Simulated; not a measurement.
# How long does HSE06 take for W17MoSe36?

The system is a supercell of composition W17MoSe36 with a charge of −1 per cell. A run at the HSE06 level (54 atoms, 1×1×1 shifted k mesh) took 2.7 min, on one NVIDIA H100 GPU and 2 threads of an AMD EPYC 7R13 (Zen 3), building on an earlier run. Every run below took under five minutes.

Cell: 54 atoms, edges of 9.750, 9.750 and 12.826 Å, angles of 90°, 90° and 120°, 19.55 Å³ per atom. Single points with forces, computed with an electronic-structure code. Settings: a 1×1×1 shifted k mesh; spin-polarised; total moment held. Each run used one NVIDIA H100 GPU and 2 threads of an AMD EPYC 7R13 (Zen 3).

| Method | Basis | Gap (eV) | Largest force (eV/Å) | Net moment (μB) | Wall time | Notes |
| --- | --- | --- | --- | --- | --- | --- |
| LDA | PAW (an earlier set), 420 eV | 0.02 | 0.505 | 1.00 | 14 s |  |
| PBE | PAW (an earlier set), 550 eV | 0.02 | 0.028 | 1.00 | 7.3 s |  |
| r²SCAN | PAW (an earlier set), 500 eV | 0.04 | 0.394 | 1.00 | 29 s |  |
| HSE06 | PAW (an earlier set), 420 eV | – | 0.571 | – | 2.7 min | started from an earlier run; also populations, field gradients and analysis of states |

No ratio to PBE is drawn for r²SCAN or HSE06, since the runs differ in settings. At one k point in this cell, the results of HSE06 may be off.

Each time is the wall time of a single run on a shared host, where other jobs can slow it. Other jobs may have used the GPU too. The program was a development build of December 2026, and later builds may differ in speed. With spin, its times can include a search for a lower state. Gaps lie between the cell's highest filled and lowest empty level on the k mesh. The 1×1×1 mesh is coarse, and a denser one would cost more. Results belong to these settings; their convergence is not shown here.
